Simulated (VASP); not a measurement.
# How long does HSE06 take for AmO2?

The system is a crystal of composition AmO2. A run at the HSE06 level (3 atoms, 4×4×4 k mesh) finished in 33 min in VASP, with 1 MPI rank on an Intel Xeon Platinum 8559C (Emerald Rapids).

Cell: 3 atoms, space group Fm-3m, edges of 3.800 Å, angles of 60°, 12.93 Å³ per atom. Single points with populations, run with VASP 6.6.1. Settings: a 4×4×4 k mesh; spin-polarised.
- PBE (plane waves to 800 eV with PAW (Am, O); also fields on a grid): 31 s with 1 MPI rank on an Intel Xeon 6975P-C (Granite Rapids); no gap, pressure 2.2 GPa, net moment 5.00 μB
- HSE06 (plane waves to 640 eV with PAW (Am, O)): 33 min with 1 MPI rank on an Intel Xeon Platinum 8559C (Emerald Rapids); no gap, pressure −1.1 GPa, net moment 5.00 μB

No cost ratio is given, since the runs differ in hardware and settings. The time of HSE06 includes a first step with PBE, which took 24 s.

Each step of the HSE06 run was launched with `mpirun -np 1 vasp_std > vasp.out`.

Times are wall-clock times, each measured once on a shared host, where other jobs can slow it. The 4×4×4 mesh is coarse, and a denser one would cost more. Some runs may not have reached the lowest state. Results belong to these settings; their convergence is not shown here.
